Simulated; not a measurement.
# C7H6ClN: results and run times by method

C7H6ClN (SMILES CC1C=CC(Cl)=C1C#N) has 15 atoms, and is taken here as neutral and with spin multiplicity 1. A run at the CCSD(T)/def2-SVP level (160 basis functions) took 50 s, on 4 threads of an Arm Neoverse V2. Every run below took under a minute.

Neighbour distances: C–Cl 1.71 Å, C–N 1.16 Å, C–C 1.35 to 1.53 Å, C–H 1.09 to 1.11 Å. Single points, run with an electronic-structure code. Hardware for each run: 4 threads of an Arm Neoverse V2.

| Method | Basis | Energy (hartree) | Correlation energy (hartree) | Wall time | Notes |
| --- | --- | --- | --- | --- | --- |
| MP2 | def2-TZVPP (374 functions) | −784.09443 | −1.48965 | 14 s | 13 frozen orbitals |
| CCSD(T) | def2-SVP (160 functions) | −783.40399 | −1.31715 | 50 s | 13 frozen orbitals |

No cost ratio is given, since the runs differ in settings.

Another geometry was used too. Neighbour distances: C–Cl 1.71 Å, C–N 1.15 Å, C–C 1.34 to 1.53 Å, C–H 1.07 to 1.10 Å. Single point, computed with an electronic-structure code. Settings: def2-SVP (160 functions); no search from other starts. r²SCAN-D4 took 2.1 s on 4 threads of an Arm Neoverse V2. Result: energy −784.66097 hartree.

The CCSD(T)/def2-SVP run was launched with `dft run input.yaml --threads 4 --pin off --max-ram 7830MiB --events-out events.jsonl --progress --plain --runs-dir runs`.

Each time is the wall time of a single run on a host shared with other jobs, which makes it rough. The times of the program are those of a development build of December 2026. Unless noted, its times include a search for a lower state from other starts. Results belong to these settings; their convergence is not shown here.
